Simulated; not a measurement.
# The cost of calculations on Si4H7

Si4H7 (SMILES [SiH+]1[SiH2][SiH2][SiH2]1) has 11 atoms, and is taken here with a charge of +1 and with spin multiplicity 1. A run at the RPA@HF/cc-pVDZ level (107 basis functions) finished in 0.50 s, on 4 threads of an AMD EPYC 9B45 (Zen 5). Every run below took under ten seconds.

Neighbour distances: Si–Si 2.40 to 2.41 Å, Si–H 1.46 to 1.47 Å. Single points, run with an electronic-structure code. Each run used 2 threads of an Intel Xeon Platinum 8375C (Ice Lake).
- r²SCAN-D4 (def2-SVP, 107 functions; no search from other starts): 1.8 s; energy −1161.37602 hartree, HOMO–LUMO gap 2.03 eV
- HF (STO-3G, 43 functions): 0.20 s; energy −1146.32474 hartree

No ratio is drawn from the two times, since the runs differ in settings.

Another geometry was used too. Neighbour distances: Si–Si 2.30 to 2.44 Å, Si–H 1.43 to 1.53 Å. The geometry need not be a minimum. Single point, computed with an electronic-structure code. Settings: cc-pVDZ (107 functions). RPA@HF (20 frozen orbitals) took 0.50 s on 4 threads of an AMD EPYC 9B45 (Zen 5). Result: energy −1159.96724 hartree, correlation energy −0.48372 hartree.

The RPA@HF/cc-pVDZ run was launched with `dft run in.yaml --threads 4 --pin off --events-out ev --progress --plain --max-ram 10444MiB`.

Each time is the wall time of a single run on a shared host, where other jobs can slow it. The program was a development build of December 2026, and later builds may differ in speed. Unless noted, its times include a search for a lower state from other starts. Results belong to these settings; their convergence is not shown here.
